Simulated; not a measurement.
# How long does r²SCAN take for C3H3NO?

C3H3NO has 8 atoms, and is taken here with a charge of +1 and with spin multiplicity 2. A run at the r²SCAN-D4/aug-cc-pVTZ level (299 basis functions) finished in 29 s, on 2 threads of an Arm Neoverse N1.

Neighbour distances include: C–O 1.30 Å, C–N 1.27 to 1.46 Å, C–C 1.32 to 1.38 Å, O–H 0.97 Å. Single point, run with an electronic-structure code. Settings: aug-cc-pVTZ (299 functions); unrestricted. r²SCAN-D4 took 29 s on 2 threads of an Arm Neoverse N1. Result: energy −245.63134 hartree.

Another geometry was used too. Neighbour distances include: C–O 1.11 Å, C–N 1.44 to 1.51 Å, C–C 1.39 to 1.51 Å, O–H 1.02 Å. The geometry need not be a minimum. Single point with forces, run with an electronic-structure code. Settings: pcseg-2 (192 functions); unrestricted. LDA took 4.2 s on 2 threads of an Arm Neoverse N1. Result: energy −243.64199 hartree.

The r²SCAN-D4/aug-cc-pVTZ run was launched with `dft run in.yaml --threads 2 --pin off --events-out ev --progress --plain --max-ram 4352MiB`.

Each time is the wall time of a single run on a shared host, where other jobs can slow it. The program was a development build of December 2026, and later builds may differ in speed. Unless noted, its times include a search for a lower state from other starts. The results hold for the settings shown, and need not be converged.
